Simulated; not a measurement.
# C2H8B4: results and run times by method

C2H8B4 has 14 atoms, and is taken here as neutral and with spin multiplicity 3, which need not be its ground state. A run at the PBE0-D4/def2-TZVP level (234 basis functions) finished in 12 s, on 4 threads of an Arm Neoverse V1. Every run below took under a minute.

Neighbour distances include: C–C 1.43 Å, B–C 1.53 to 1.74 Å, B–B 1.74 to 1.79 Å, C–H 1.10 Å. Single points, computed with an electronic-structure code. Settings: def2-TZVP (234 functions); unrestricted; no search from other starts. Hardware for each run: 4 threads of an Arm Neoverse V1.

| Method | Energy (hartree) | Wall time | Notes |
| --- | --- | --- | --- |
| PBE-D4 | −180.04056 | 5.5 s | started from an earlier run |
| r²SCAN-D4 | −180.19786 | 10 s | started from an earlier run |
| PBE0-D4 | −180.07817 | 12 s |  |

No ratio to PBE-D4 is drawn for r²SCAN-D4 or PBE0-D4, because of different settings or a start from an earlier run.

The PBE0-D4 run was launched with `dft run in.yaml --threads 4 --pin off --events-out ev --progress --plain --max-ram 4787MiB`.

Each time is the wall time of a single run on a shared host, where other jobs can slow it. The program was a development build of December 2026, and later builds may differ in speed. Results belong to these settings; their convergence is not shown here.
